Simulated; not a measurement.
# What PBEsol and HSE06 cost for NaLi31F31

The system is a supercell of composition NaLi31F31. A run at the HSE06 level (63 atoms, 1×1×1 shifted k mesh) finished in 3.4 min, on 7 threads of an Arm Neoverse V2. Every run below took under five minutes.

Cell: 63 atoms, edges of 8.015 Å, angles of 90°, 8.17 Å³ per atom. Single point with forces, populations and analysis of states, computed with an electronic-structure code. Settings: plane waves to 420 eV with PAW; a 1×1×1 shifted k mesh; spin-polarised; symmetry off. HSE06 took 3.4 min on 7 threads of an Arm Neoverse V2. Result: gap 2.63 eV, largest force 0.015 eV/Å, net moment 1.00 μB.

Starting cell: 63 atoms, edges of 8.015 Å, angles of 90°, 8.17 Å³ per atom. Its atoms' positions may differ from those above. Relaxation of the atoms, computed with an electronic-structure code. Further output: populations. Settings: plane waves to 420 eV with PAW; a 1×1×1 shifted k mesh; spin-polarised; symmetry off. PBEsol took 40 s on 7 threads of an Arm Neoverse V2. Result: gap 1.79 eV, net moment 1.00 μB.

The HSE06 run was launched with `dft run in.yaml --threads 7 --pin off --max-ram 13300MiB --runs-dir r --events-out ev --progress --plain`.

Times are wall-clock times, each measured once on a host shared with other jobs, which makes it rough. The times of the program are those of a development build of December 2026. With spin, its times can include a search for a lower state. Gaps lie between the cell's highest filled and lowest empty level on the k mesh. The 1×1×1 mesh is coarse, and a denser one would cost more. Results belong to these settings; their convergence is not shown here.
